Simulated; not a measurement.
# How long does r²SCAN take for CH5BFLiSi?

CH5BFLiSi has 10 atoms, and is taken here as neutral and with spin multiplicity 1. A run at the r²SCAN-D4/def2-SVP level (94 basis functions) finished in 2.7 s, on 2 threads of an Intel Xeon at 2.5 GHz (Skylake/Cascade Lake).

Neighbour distances include: Si–C 1.93 Å, B–Si 1.91 Å, Li–Si 2.63 Å, Li–F 1.57 Å. Single points, run with an electronic-structure code. Each one ran with 2 threads of an Intel Xeon at 2.5 GHz (Skylake/Cascade Lake).
- r²SCAN-D4 (def2-SVP, 94 functions; no search from other starts): 2.7 s; energy −462.45039 hartree
- HF (STO-3G, 34 functions): 0.67 s; energy −455.62021 hartree

No cost ratio is given, since the runs differ in settings.

The r²SCAN-D4/def2-SVP run was launched with `dft run input.yaml --threads 2 --pin off --max-ram 4350MiB --events-out events.jsonl --progress --plain --runs-dir runs`.

Each time is the wall time of a single run on a host shared with other jobs, which makes it rough. The program was a development build of December 2026, and later builds may differ in speed. Unless noted, its times include a search for a lower state from other starts. Results belong to these settings; their convergence is not shown here.
